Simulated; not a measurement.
# Timings for CH6GeOSi: HF and r²SCAN

CH6GeOSi (SMILES [CH3][GeH2][SiH]=O) has 10 atoms, and is taken here as neutral and with spin multiplicity 1. A run at the r²SCAN-D4/def2-SVP level (108 basis functions) needed 2.2 s, on 2 threads of an Intel Xeon at 2.7 GHz.

Neighbour distances include: Ge–Si 2.34 Å, Ge–C 1.97 Å, Si–O 1.51 Å, Ge–H 1.51 to 1.52 Å. Single points, computed with an electronic-structure code. Each one ran with 2 threads of an Intel Xeon at 2.7 GHz.
- r²SCAN-D4 (def2-SVP, 108 functions; no search from other starts): 2.2 s; energy −2482.88784 hartree
- HF (STO-3G, 43 functions): 0.32 s; energy −2452.06314 hartree

No ratio is drawn from the two times, since the runs differ in settings.

The r²SCAN-D4/def2-SVP run was launched with `dft run input.yaml --threads 2 --pin off --max-ram 4350MiB --events-out events.jsonl --progress --plain --runs-dir runs`.

Times are wall-clock times, each measured once on a host shared with other jobs, which makes it rough. The program was a development build of December 2026, and later builds may differ in speed. Unless noted, its times include a search for a lower state from other starts. The results hold for the settings shown, and need not be converged.
